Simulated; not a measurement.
# The cost of calculations on NH2S

NH2S has 4 atoms, and is taken here with a charge of +1 and with spin multiplicity 1. A run at the CCSDT(Q)/cc-pVDZ level (42 basis functions) needed 11 s, on 1 thread of an AMD EPYC 9R45 (Zen 5). Every run below took under a minute.

Neighbour distances: N–S 1.62 Å, S–H 1.35 Å, N–H 1.02 Å. Single points, run with an electronic-structure code. Settings: cc-pVDZ (42 functions); unrestricted. Each one ran with 1 thread of an AMD EPYC 9R45 (Zen 5).

| Method | Energy (hartree) | Correlation energy (hartree) | Wall time | Notes |
| --- | --- | --- | --- | --- |
| LDA | −451.91864 | – | 0.21 s |  |
| PBE | −453.52567 | – | 0.36 s |  |
| r²SCAN | −453.69542 | – | 0.72 s |  |
| HF | −452.77939 | – | 0.27 s |  |
| B3LYP | −453.77131 | – | 0.64 s |  |
| PBE0 | −453.54870 | – | 0.60 s |  |
| ωB97M-V | −453.70972 | – | 1.5 s |  |
| B2PLYP | −453.56160 | – | 1.3 s | 6 frozen orbitals |
| MP2 | −453.03929 | −0.25990 | 0.27 s | 6 frozen orbitals |
| RPA@PBE | −453.24200 | −0.50165 | 0.57 s | 6 frozen orbitals |
| CCSD(T) | −453.10559 | −0.32620 | 1.0 s | 6 frozen orbitals |
| CCSDT(Q) | −453.11049 | −0.33110 | 11 s | 6 frozen orbitals |

No ratio to PBE is drawn for the higher levels, because of searches for a lower state. ⟨S²⟩ of the unrestricted determinant reaches 0.59, against 0.00 for a pure spin state. CCSDT(Q) lies 4.90 millihartree below CCSD(T). The T1 diagnostic reaches 0.096, so coupled cluster is less dependable here than usual.

The CCSDT(Q) run was launched with `dft run in.yaml --threads 1 --pin off --events-out ev --progress --plain --max-ram 2393MiB`.

Each time is the wall time of a single run on a host shared with other jobs, which makes it rough. The times of the program are those of a development build of December 2026. Unless noted, its times include a search for a lower state from other starts. The results hold for the settings shown, and need not be converged.
